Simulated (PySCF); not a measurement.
# C4H9FOSi at 2 levels of theory: results, times and hardware

C4H9FOSi (SMILES FCC1CC([SiH3])O1) has 16 atoms, and is taken here as neutral and with spin multiplicity 1. An NMR calculation at the mPW1PW91/pcSseg-1 level (171 basis functions) needed 19 s in PySCF, on 1 thread of an Arm Neoverse V2. Every run below took under a minute.

Neighbour distances include: Si–C 1.91 Å, C–F 1.37 Å, C–O 1.42 to 1.45 Å, C–C 1.52 to 1.53 Å. NMR calculations, computed with PySCF 2.14.0 (with in-house routines). Settings: pcSseg-1 (171 functions); density fitting; continuum solvent, chloroform. Each one ran with 1 thread of an Arm Neoverse V2.

| Method | Mean C shielding (ppm) | Mean H shielding (ppm) | HOMO–LUMO gap (eV) | Wall time | Notes |
| --- | --- | --- | --- | --- | --- |
| B97-D | 111.1 | 27.62 | 5.66 | 14 s |  |
| mPW1PW91 | 117.2 | 27.56 | 7.90 | 19 s | also field gradients |

No cost ratio is given, since the runs differ in settings.

Each time is the wall time of a single run on a host shared with other jobs, which makes it rough. Results belong to these settings; their convergence is not shown here.
